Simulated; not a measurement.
# How long does B2PLYP take for ZnBNH2ClF?

ZnBNH2ClF has 7 atoms, and is taken here with a charge of +1 and with spin multiplicity 2. A run at the B2PLYP/def2-SVPD level (140 basis functions) finished in 29 s, on 4 threads of an Arm Neoverse V1.

Neighbour distances include: Zn–N 1.81 Å, Zn–B 2.05 Å, B–Cl 1.77 Å, B–F 1.32 Å. Single points with forces, run with an electronic-structure code. Settings: unrestricted. Hardware for each run: 4 threads of an Arm Neoverse V1.

| Method | Basis | Energy (hartree) | Wall time | Notes |
| --- | --- | --- | --- | --- |
| wPBEh | aug-cc-pVDZ (173 functions) | −2419.52451 | 17 s |  |
| B2PLYP | def2-SVPD (140 functions) | −2418.89320 | 29 s | 13 frozen orbitals |

No ratio is drawn from the two times, since the runs differ in settings.

The B2PLYP/def2-SVPD run was launched with `dft run in.yaml --threads 4 --pin off --events-out ev --progress --plain --max-ram 10444MiB`.

Times are wall-clock times, each measured once on a shared host, where other jobs can slow it. The times of the program are those of a development build of December 2026. Unless noted, its times include a search for a lower state from other starts. The results hold for the settings shown, and need not be converged.
